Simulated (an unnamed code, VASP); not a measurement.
# What r²SCAN cost for LiCaBr3

The system is a crystal of composition LiCaBr3. A relaxation of cell and atoms at the r²SCAN+rVV10 level (5 atoms, 4×4×4 k mesh) needed 26 min in VASP, with 1 MPI rank on an AMD EPYC (Zen 5).

Starting cell: 5 atoms, space group Pm-3m, edges of 5.566 Å, angles of 90°, 34.49 Å³ per atom. Relaxation of cell and atoms, computed with VASP 6.6.1. Settings: plane waves to 830 eV with PAW (Br, Ca_sv, Li_sv); a 4×4×4 k mesh; no spin polarisation. r²SCAN+rVV10 took 26 min with 1 MPI rank on an AMD EPYC (Zen 5). Result: relaxed volume 35.30 Å³/atom, gap 3.53 eV.

The time of r²SCAN+rVV10 includes a first relaxation with PBE, which took 2.1 min.

Starting cell: 5 atoms, space group Pm-3m, edges of 5.345 Å, angles of 90°, 30.54 Å³ per atom. Relaxation of cell and atoms, computed with the unnamed code. Settings: plane waves to 420 eV with PAW; a 4×4×4 k mesh; no spin polarisation; PBEsol. Result: relaxed volume 34.49 Å³/atom, gap 2.97 eV.

Each step of the r²SCAN+rVV10 run was launched with `mpirun -np 1 vasp_std > vasp.out`.

Each time is the wall time of a single run on a host shared with other jobs, which makes it rough. The unnamed code was a development build of December 2026. Gaps are read on the k mesh, which can miss the band edges. The results hold for the settings shown, and need not be converged.
